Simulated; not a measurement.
# Timings for MgSi: PBE and r²SCAN

The system is a crystal of composition MgSi. A relaxation of cell and atoms at the r²SCAN level (2 atoms, 6×6×6 k mesh) finished in 16 s, on 1 thread of a virtual AMD Turin (Zen 5). Every run below took under five minutes.

Starting cell: 2 atoms, space group R-3m, edges of 5.107 Å, angles of 34.3°, 18.90 Å³ per atom. Relaxations of cell and atoms, run with an electronic-structure code. Settings: no spin polarisation.
- PBE (plane waves to 420 eV with PAW; 24×24×24 mesh): 4.7 min on 1 thread of an Arm Neoverse V1; relaxed volume 18.12 Å³/atom, no gap
- r²SCAN (plane waves to 500 eV with PAW; 6×6×6 mesh): 16 s on 1 thread of a virtual AMD Turin (Zen 5); relaxed volume 17.44 Å³/atom, no gap

No cost ratio is given, since the runs differ in hardware and settings.

The r²SCAN run was launched with `dft run input.yaml --threads 1 --pin off --max-ram 3072MiB --backend cpu --events-out ev --progress --plain --runs-dir out`.

Each time is the wall time of a single run on a shared host, where other jobs can slow it. The times of the program are those of a development build of December 2026. The results hold for the settings shown, and need not be converged.
